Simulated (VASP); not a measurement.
# AgCd at 3 levels of theory: results, times and hardware

The system is a crystal of composition AgCd. A run at the r²SCAN level (2 atoms, 20×20×12 k mesh) took 10 min in VASP, with 1 MPI rank on an Intel Xeon.

Cell: 2 atoms, space group Cmmm, edges of 2.929, 2.929 and 4.693 Å, angles of 90°, 90° and 110°, 18.92 Å³ per atom. Single points with forces and stress, computed with VASP 6.6.1. Settings: no spin polarisation.
- PBE (plane waves to 520 eV with PAW (Ag, Cd); 7×7×4 shifted mesh): 6.3 s with 1 MPI rank on an Intel Xeon 6975P-C (Granite Rapids); no gap, pressure 2.9 GPa
- PBEsol (plane waves to 500 eV with PAW (Ag, Cd); 20×20×12 mesh): 3.0 min with 1 MPI rank on an Intel Xeon; no gap, pressure −3.0 GPa
- r²SCAN (plane waves to 550 eV with PAW (Ag, Cd); 20×20×12 mesh; also fields on a grid): 10 min with 1 MPI rank on an Intel Xeon; no gap, pressure 0.0 GPa

No ratio to PBE is drawn for r²SCAN, since the runs differ in hardware and settings. The time of r²SCAN includes a first step with PBE, which took 2.5 min.

Each step of the r²SCAN run was launched with `mpirun -np 1 vasp_std > vasp.out`.

Each time is the wall time of a single run on a shared host, where other jobs can slow it. Results belong to these settings; their convergence is not shown here.
